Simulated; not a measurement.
# ZnB15P15 at 3 levels of theory: results, times and hardware

The system is a supercell of composition ZnB15P15. A run at the HSE06 level (31 atoms, 1×1×1 shifted k mesh) needed 17 s, on 8 threads of an Arm Neoverse V1, building on an earlier run. Every run below took under a minute.

Cell: 31 atoms, edges of 7.878 Å, angles of 109.5°, 12.14 Å³ per atom. Single points with forces, run with an electronic-structure code. Settings: a 1×1×1 shifted k mesh; no spin polarisation. Hardware for each run: 8 threads of an Arm Neoverse V1.

| Method | Basis | Gap (eV) | Largest force (eV/Å) | Wall time | Notes |
| --- | --- | --- | --- | --- | --- |
| PBE | PAW (an earlier set), 550 eV | 1.41 | 0.021 | 2.5 s |  |
| r²SCAN | PAW (an earlier set), 500 eV | 1.53 | 0.183 | 3.5 s |  |
| HSE06 | PAW (an earlier set), 420 eV | – | 0.321 | 17 s | started from an earlier run; also populations and analysis of states |

No ratio to PBE is drawn for r²SCAN or HSE06, since the runs differ in settings. At one k point in this cell, the results of HSE06 may be off.

The HSE06 run was launched with `dft run input.yaml --threads 8 --pin off --max-ram 19783MiB --backend cpu --events-out ev --progress --plain --runs-dir out`.

Each time is the wall time of a single run on a shared host, where other jobs can slow it. The times of the program are those of a development build of December 2026. Gaps lie between the cell's highest filled and lowest empty level on the k mesh. The 1×1×1 mesh is coarse, and a denser one would cost more. Results belong to these settings; their convergence is not shown here.
